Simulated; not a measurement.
What PBE and r²SCAN cost for SrInO3

The system is a crystal of composition SrInO3. A run at the r²SCAN level (5 atoms, 8×8×8 k mesh) took 6.9 s, on 1 thread of an Intel Xeon Platinum 8581C (Emerald Rapids). Every run below took under ten seconds.

Cell: 5 atoms, space group Pm-3m, edges of 4.214 Å, angles of 90°, 14.97 Å³ per atom. Single points with forces and stress, run with an electronic-structure code. Settings: an 8×8×8 k mesh; no spin polarisation. Each one ran with 1 thread of an Intel Xeon Platinum 8581C (Emerald Rapids).

Method  Basis        Gap (eV)  Pressure (GPa)  Wall time  Notes
PBE     PAW, 420 eV  none      −1.2            2.4 s
r²SCAN  PAW, 500 eV  none      −5.6            6.9 s      also fields on a grid

No ratio is drawn from the two times, since the runs differ in settings.

The r²SCAN run was launched with:
    dft run input.yaml --threads 1 --pin off --max-ram 2560MiB --backend cpu --events-out ev --progress --plain --runs-dir out

Times are wall-clock times, each measured once on a host shared with other jobs, which makes it rough. The times of the program are those of a development build of December 2026. The results hold for the settings shown, and need not be converged.
